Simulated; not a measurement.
The cost of calculations on C3H8GeNP

C3H8GeNP (SMILES CC#[C][GeH]([NH2])[PH2]) has 14 atoms, and is taken here as neutral and with spin multiplicity 1. A run at the CCSD(T)/def2-SVP level (146 basis functions) finished in 37 s, on 4 threads of an Arm Neoverse V1.

Neighbour distances include: Ge–P 2.35 Å, Ge–N 1.85 Å, Ge–C 1.90 Å, C–C 1.22 to 1.46 Å. Single points, computed with an electronic-structure code. Hardware for each run: 4 threads of an Arm Neoverse V1.

Method   Basis                       Energy (hartree)  Correlation energy (hartree)  Wall time  Notes
MP2      def2-TZVPP (326 functions)  −2589.96995       −1.10190                      11 s       18 frozen orbitals
CCSD(T)  def2-SVP (146 functions)    −2589.28595       −1.00072                      37 s       18 frozen orbitals

No ratio is drawn from the two times, since the runs differ in settings.

Another geometry was used too. Neighbour distances include: Ge–P 2.31 Å, Ge–N 1.83 Å, Ge–C 1.90 Å, C–C 1.21 to 1.45 Å. Single point, run with an electronic-structure code. Settings: def2-SVP (146 functions); no search from other starts. r²SCAN-D4 took 2.3 s on 4 threads of an Arm Neoverse V1. Result: energy −2591.56691 hartree.

The CCSD(T)/def2-SVP run was launched with:
    dft run input.yaml --threads 4 --pin off --max-ram 7830MiB --events-out events.jsonl --progress --plain --runs-dir runs

Each time is the wall time of a single run on a shared host, where other jobs can slow it. The program was a development build of December 2026, and later builds may differ in speed. Unless noted, its times include a search for a lower state from other starts. The results hold for the settings shown, and need not be converged.
